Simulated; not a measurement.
# Timings for CH5ISn: LDA, CCSD(T) and more

CH5ISn (SMILES [CH3][SnH2][I]) has 8 atoms, and is taken here as neutral and with spin multiplicity 1. A run at the CCSD(T)/def2-TZVPP level (201 basis functions) needed 1.8 min, on 4 threads of an Arm Neoverse V1. Every run below took under five minutes.

Neighbour distances: Sn–I 2.69 Å, Sn–C 2.13 Å, Sn–H 1.71 Å, C–H 1.09 Å. Single points, run with an electronic-structure code. Settings: core potential. Hardware for each run: 4 threads of an Arm Neoverse V1.

| Method | Basis | Energy (hartree) | Correlation energy (hartree) | HOMO–LUMO gap (eV) | Dipole (D) | Wall time | Notes |
| --- | --- | --- | --- | --- | --- | --- | --- |
| LDA | def2-TZVPP (201 functions) | −552.00820 | – | 4.27 | – | 0.95 s |  |
| revPBE-D4 | def2-TZVPP (201 functions) | −553.25962 | – | 4.43 | – | 1.6 s |  |
| B97M-V | def2-TZVPP (201 functions) | −553.16124 | – | 5.01 | – | 7.5 s |  |
| r²SCAN-D4 | def2-TZVPP (201 functions) | −553.34390 | – | 4.93 | 2.61 | 3.6 s | also forces |
| HSE06-D4 | def2-TZVPP (201 functions) | −553.13823 | – | 5.56 | – | 2.5 s |  |
| PBE0-D4 | def2-TZVPP (201 functions) | −553.14474 | – | 6.32 | – | 2.3 s |  |
| ωB97X-V | def2-TZVPP (201 functions) | −553.13217 | – | 10.48 | – | 6.5 s |  |
| PBE-QIDH | def2-TZVPP (201 functions) | −552.78772 | – | – | – | 4.4 s | 9 frozen orbitals |
| MP2 | def2-QZVPP (371 functions) | −552.25624 | −1.40533 | – | – | 12 s | 9 frozen orbitals |
| RPA@PBE | def2-TZVPP (201 functions) | −552.22104 | −1.41652 | – | – | 4.3 s | 9 frozen orbitals |
| CCSD(T) | def2-TZVPP (201 functions) | −551.87039 | −1.02485 | – | – | 1.8 min | 9 frozen orbitals |

At the same numerical settings on the same kind of machine, PBE-QIDH/def2-TZVPP took about 2.8 times as long as revPBE-D4/def2-TZVPP, RPA@PBE/def2-TZVPP about 2.8 times and CCSD(T)/def2-TZVPP about 70 times. No ratio to revPBE-D4/def2-TZVPP is drawn for r²SCAN-D4/def2-TZVPP or MP2/def2-QZVPP, since the runs differ in settings.

The CCSD(T)/def2-TZVPP run was launched with `dft run in.yaml --threads 4 --pin off --events-out ev --progress --plain --max-ram 10444MiB`.

Times are wall-clock times, each measured once on a host shared with other jobs, which makes it rough. The times of the program are those of a development build of December 2026. Unless noted, its times include a search for a lower state from other starts. The results hold for the settings shown, and need not be converged.
